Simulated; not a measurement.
# Cd47AlSe48: results and run times by method

The system is a supercell of composition Cd47AlSe48 with a charge of −1 per cell. A run at the HSE06 level (96 atoms, 1×1×1 shifted k mesh) finished in 4.6 min, on one NVIDIA GB300 GPU and 8 threads of an Arm Neoverse V2. Every run below took under five minutes.

Cell: 96 atoms, edges of 12.907, 14.903 and 14.042 Å, angles of 90°, 28.13 Å³ per atom. Single point with forces, populations and analysis of states, run with an electronic-structure code. Settings: plane waves to 420 eV with PAW; a 1×1×1 shifted k mesh; no spin polarisation; symmetry off. HSE06 took 4.6 min on one NVIDIA GB300 GPU and 8 threads of an Arm Neoverse V2. Result: largest force 0.202 eV/Å.

At one k point in this cell, the results of HSE06 may be off.

Starting cell: 96 atoms, edges of 12.907, 14.903 and 14.042 Å, angles of 90°, 28.13 Å³ per atom. Its atoms' positions may differ from those above. Relaxation of the atoms, run with an electronic-structure code. Further output: populations. Settings: plane waves to 420 eV with PAW; a 1×1×1 shifted k mesh; no spin polarisation; symmetry off. PBEsol took 16 s on one NVIDIA GB300 GPU and 8 threads of an Arm Neoverse V2. Result: gap 0.79 eV.

The HSE06 run was launched with `dft run in.yaml --threads 8 --pin off --max-ram 118750MiB --runs-dir r --events-out ev --progress --plain --backend cuda --devices 0,`.

Each time is the wall time of a single run on a host shared with other jobs, which makes it rough. Other jobs may have used the GPU too. The program was a development build of December 2026, and later builds may differ in speed. Gaps lie between the cell's highest filled and lowest empty level on the k mesh. The results hold for the settings shown, and need not be converged.
